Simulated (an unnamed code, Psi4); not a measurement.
# What PBE and CCSD(T) cost for C2H6S2

C2H6S2 (SMILES SCCS) has 10 atoms, and is taken here as neutral and with spin multiplicity 3, which need not be its ground state. A run at the CCSD(T)/cc-pVDZ level (94 basis functions) finished in 2.2 min in the unnamed code, on 1 thread of an Arm Neoverse V1.

Neighbour distances: C–S 1.81 to 1.82 Å, C–C 1.51 Å, S–H 1.34 Å, C–H 1.09 Å. Single points, run with the unnamed code. Settings: cc-pVDZ (94 functions); unrestricted. Each run used 1 thread of an Arm Neoverse V1.

| Method | Energy (hartree) | Correlation energy (hartree) | Wall time | Notes |
| --- | --- | --- | --- | --- |
| PBE | −875.56170 | – | 32 s |  |
| revPBE | −875.84957 | – | 27 s |  |
| r²SCAN | −875.90765 | – | 2.2 min |  |
| HF | −874.09318 | – | 19 s |  |
| B3LYP | −876.04129 | – | 34 s |  |
| HSE06 | −875.61460 | – | 48 s |  |
| ωB97M-V | −875.89947 | – | 2.8 min |  |
| PBE-QIDH | −875.39326 | – | 31 s | 12 frozen orbitals |
| MP2 | −874.63860 | −0.54541 | 14 s | 12 frozen orbitals |
| RPA@PBE | −874.99760 | −1.00280 | 49 s | 12 frozen orbitals |
| CCSD(T) | −874.71831 | −0.62512 | 2.2 min | 12 frozen orbitals |

No ratio to PBE is drawn for the higher levels, because of different settings or searches for a lower state. MP2 gives 87 % of the correlation energy of CCSD(T).

The geometry is the same as above. Single points, computed with Psi4 1.11. Settings: cc-pVDZ (94 functions); unrestricted.

| Method | Energy (hartree) | Correlation energy (hartree) | Dipole (D) | Notes |
| --- | --- | --- | --- | --- |
| PBE | −875.56170 | – | 1.49 | also forces |
| r²SCAN | −875.90665 | – | 2.03 | also forces |
| HF | −874.09318 | – | 2.02 | also forces |
| PBE0 | −875.62588 | – | 1.70 |  |
| DSD-PBEP86 | −875.15755 | – | – | 12 frozen orbitals; density fitting for correlation |
| MP2 | −874.63860 | −0.54541 | – | 12 frozen orbitals |
| MP3 | −874.69004 | −0.59685 | – | 12 frozen orbitals |
| CCSD | −874.69945 | −0.60627 | – | 12 frozen orbitals |

MP2 gives 90 % of the correlation energy of CCSD.

The CCSD(T) run was launched with `dft run job.yaml --threads 1 --pin off --max-ram 3480MiB --events-out events.jsonl --progress --plain --runs-dir runs`.

Times are wall-clock times, each measured once on a shared host, where other jobs can slow it. The times of the unnamed code are those of a development build of December 2026. Unless noted, its times include a search for a lower state from other starts. The results hold for the settings shown, and need not be converged.
